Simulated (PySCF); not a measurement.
# The cost of calculations on C6H3F5

C6H3F5 (SMILES FC=CC=C(F)C(F)=C(F)F) has 14 atoms, and is taken here as neutral and with spin multiplicity 1. A TDDFT calculation at the B3LYP/def2-SVPD level (259 basis functions) finished in 34 s in PySCF, on 1 thread of an Intel Xeon 6975P-C (Granite Rapids). Every run below took under a minute.

Neighbour distances: C–F 1.30 to 1.33 Å, C–C 1.34 to 1.45 Å, C–H 1.09 Å. TDDFT calculation with polarisability, computed with PySCF 2.14.0 (with in-house routines). Settings: def2-SVPD (259 functions); density fitting; continuum solvent, water. B3LYP (6 singlets) took 34 s on 1 thread of an Intel Xeon 6975P-C (Granite Rapids). Result: lowest singlet excitation 4.47 eV, HOMO–LUMO gap 4.37 eV.

The geometry is the same as above. NMR calculation, computed with PySCF 2.14.0 (with in-house routines). Settings: pcSseg-1 (202 functions); density fitting; continuum solvent, water. PBE0 took 20 s on 1 thread of an Intel Xeon 6975P-C (Granite Rapids). Result: mean C shielding 47.9 ppm, mean H shielding 24.76 ppm, HOMO–LUMO gap 4.77 eV.

Each time is the wall time of a single run on a host shared with other jobs, which makes it rough. Results belong to these settings; their convergence is not shown here.
